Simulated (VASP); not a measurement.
# What PBE and r²SCAN cost for Pb2Bi2Te2S3

The system is a crystal of composition Pb2Bi2Te2S3. A run at the r²SCAN level (9 atoms, 8×8×2 k mesh) took 19 min in VASP, with 1 MPI rank on an Intel Xeon.

Cell: 9 atoms, space group P-3m1, edges of 4.258, 4.258 and 16.943 Å, angles of 90°, 90° and 120°, 29.56 Å³ per atom. Single points with forces and stress, computed with VASP 6.6.1. Settings: plane waves to 520 eV with PAW (Bi_d, Pb_d, S, Te); an 8×8×2 k mesh; no spin polarisation.
- PBE: 2.9 min with 1 MPI rank on an Intel Xeon 6975P-C (Granite Rapids); gap 0.38 eV, pressure 0.9 GPa, largest force 0.012 eV/Å
- r²SCAN (also field gradients): 19 min with 1 MPI rank on an Intel Xeon; gap 0.62 eV, pressure 0.1 GPa, largest force 0.206 eV/Å

No cost ratio is given, since the runs differ in hardware and settings. The gap is 0.24 eV wider with r²SCAN than with PBE. The time of r²SCAN includes a first step with PBE, which took 3.8 min.

Each step of the r²SCAN run was launched with `mpirun -np 1 vasp_std > vasp.out`.

Times are wall-clock times, each measured once on a shared host, where other jobs can slow it. Gaps are read on the k mesh, which can miss the band edges. Results belong to these settings; their convergence is not shown here.
